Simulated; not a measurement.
# What r²SCAN and CCSD(T) cost for C3H10SSi

C3H10SSi (SMILES CC(S)C[SiH3]) has 15 atoms, and is taken here as neutral and with spin multiplicity 1. A run at the CCSD(T)/def2-SVP level (128 basis functions) finished in 42 s, on 2 threads of an Intel Xeon at 2.5 GHz (Skylake/Cascade Lake). Every run below took under a minute.

Neighbour distances include: C–S 1.85 Å, Si–C 1.91 Å, C–C 1.53 Å, S–H 1.36 Å. Single points, computed with an electronic-structure code. Each one ran with 2 threads of an Intel Xeon at 2.5 GHz (Skylake/Cascade Lake).

| Method | Basis | Energy (hartree) | Correlation energy (hartree) | Wall time | Notes |
| --- | --- | --- | --- | --- | --- |
| MP2 | def2-TZVPP (317 functions) | −806.79084 | −0.84199 | 40 s | 13 frozen orbitals |
| CCSD(T) | def2-SVP (128 functions) | −806.35706 | −0.77545 | 42 s | 13 frozen orbitals |

No cost ratio is given, since the runs differ in settings.

Another geometry was used too. Neighbour distances include: C–S 1.84 Å, Si–C 1.91 Å, C–C 1.52 Å, S–H 1.33 Å. Single point, computed with an electronic-structure code. Settings: def2-SVP (128 functions); no search from other starts. r²SCAN-D4 took 7.2 s on 2 threads of an Intel Xeon at 2.5 GHz (Skylake/Cascade Lake). Result: energy −807.58256 hartree, HOMO–LUMO gap 5.94 eV.

The CCSD(T)/def2-SVP run was launched with `dft run input.yaml --threads 2 --pin off --max-ram 5220MiB --events-out events.jsonl --progress --plain --runs-dir runs`.

Each time is the wall time of a single run on a shared host, where other jobs can slow it. The program was a development build of December 2026, and later builds may differ in speed. Unless noted, its times include a search for a lower state from other starts. The results hold for the settings shown, and need not be converged.
